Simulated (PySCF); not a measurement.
# What OPBE and ωB97X cost for C2H3F3Na

C2H3F3Na has 9 atoms, and is taken here with a charge of +1 and with spin multiplicity 1. A run at the ωB97X-D3(BJ)/def2-TZVP level (205 basis functions) needed 8.3 s in PySCF, on 1 thread of an Arm Neoverse V1. Every run below took under ten seconds.

Neighbour distances include: Na–F 2.34 to 2.35 Å, Na–C 2.92 Å, C–F 1.31 to 1.37 Å, C–C 1.48 Å. Single points, run with PySCF 2.14.0 (with in-house routines). Settings: density fitting. Each run used 1 thread of an Arm Neoverse V1.
- OPBE (6-31G, 64 functions): 4.5 s; energy −539.33664 hartree, HOMO–LUMO gap 7.55 eV
- ωB97X-D3(BJ) (def2-TZVP, 205 functions): 8.3 s; energy −539.91459 hartree, HOMO–LUMO gap 14.13 eV

No cost ratio is given, since the runs differ in settings.

Each time is the wall time of a single run on a shared host, where other jobs can slow it. Results belong to these settings; their convergence is not shown here.
